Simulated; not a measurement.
# Timings for GaSi2H4ClF: HF and r²SCAN

GaSi2H4ClF has 9 atoms, and is taken here with a charge of +1 and with spin multiplicity 1. A run at the r²SCAN-D4/def2-SVP level (120 basis functions) needed 2.0 s, on 2 threads of an Intel Xeon Platinum 8375C (Ice Lake). Every run below took under ten seconds.

Neighbour distances include: Ga–Cl 2.30 Å, Ga–Si 2.48 to 2.49 Å, Si–Cl 2.43 Å, Si–F 1.62 Å. Single points, computed with an electronic-structure code. Each one ran with 2 threads of an Intel Xeon Platinum 8375C (Ice Lake).
- r²SCAN-D4 (def2-SVP, 120 functions; no search from other starts): 2.0 s; energy −3065.30985 hartree, HOMO–LUMO gap 3.85 eV
- HF (STO-3G, 54 functions): 0.77 s; energy −3026.90599 hartree

No ratio is drawn from the two times, since the runs differ in settings.

The r²SCAN-D4/def2-SVP run was launched with `dft run input.yaml --threads 2 --pin off --max-ram 4350MiB --events-out events.jsonl --progress --plain --runs-dir runs`.

Each time is the wall time of a single run on a host shared with other jobs, which makes it rough. The times of the program are those of a development build of December 2026. Unless noted, its times include a search for a lower state from other starts. Results belong to these settings; their convergence is not shown here.
